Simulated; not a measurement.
# The cost of calculations on C4H7ClO2Si

C4H7ClO2Si (SMILES O[Si]1(O)C=CCC1Cl) has 15 atoms, and is taken here as neutral and with spin multiplicity 3, which need not be its ground state. A run at the PBE0/def2-SVPD level (233 basis functions) finished in 14 s, on 4 threads of an Arm Neoverse V1.

Neighbour distances include: C–Cl 1.84 Å, Si–O 1.67 Å, Si–C 1.86 to 1.93 Å, C–C 1.35 to 1.54 Å. Single point, computed with an electronic-structure code. Settings: def2-SVPD (233 functions); unrestricted. PBE0 took 14 s on 4 threads of an Arm Neoverse V1. Result: energy −1055.67364 hartree.

Another geometry was used too. Neighbour distances include: C–Cl 1.80 Å, Si–O 1.62 to 1.63 Å, Si–C 1.88 to 1.92 Å, C–C 1.33 to 1.53 Å. Single point, run with an electronic-structure code. Settings: def2-SVP (155 functions); unrestricted; no search from other starts. r²SCAN-D4 took 5.7 s on 4 threads of an Arm Neoverse V1. Result: energy −1056.02805 hartree.

The PBE0/def2-SVPD run was launched with `dft run input.yaml --threads 4 --pin off --max-ram 7830MiB --events-out events.jsonl --progress --plain --runs-dir runs`.

Each time is the wall time of a single run on a shared host, where other jobs can slow it. The program was a development build of December 2026, and later builds may differ in speed. Unless noted, its times include a search for a lower state from other starts. Results belong to these settings; their convergence is not shown here.
